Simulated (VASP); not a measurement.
# AcFe at 2 levels of theory: results, times and hardware

The system is a crystal of composition AcFe. A run at the r²SCAN level (2 atoms, 10×10×10 k mesh) took 6.3 min in VASP, with 1 MPI rank on an Intel Xeon. Every run below took under ten minutes.

Cell: 2 atoms, space group Pm-3m, edges of 3.647 Å, angles of 90°, 24.25 Å³ per atom. Single point with populations, run with VASP 6.6.1. Settings: plane waves to 600 eV with PAW (Ac, Fe); an 8×8×8 k mesh; spin-polarised. PBEsol took 66 s with 1 MPI rank on an Intel Xeon. Result: no gap, pressure −0.2 GPa, net moment 1.91 μB.

Another cell: 2 atoms, space group Pm-3m, edges of 3.825 Å, angles of 90°, 27.98 Å³ per atom. Single point with populations, run with VASP 6.6.1. Settings: plane waves to 800 eV with PAW (Ac, Fe); a 10×10×10 k mesh; spin-polarised. r²SCAN took 6.3 min with 1 MPI rank on an Intel Xeon. Result: no gap, pressure −1.4 GPa, net moment 2.39 μB.

The time of r²SCAN includes a first step with PBE, which took 1.8 min.

Each step of the r²SCAN run was launched with `mpirun -np 1 vasp_std > vasp.out`.

Each time is the wall time of a single run on a shared host, where other jobs can slow it. Results belong to these settings; their convergence is not shown here.
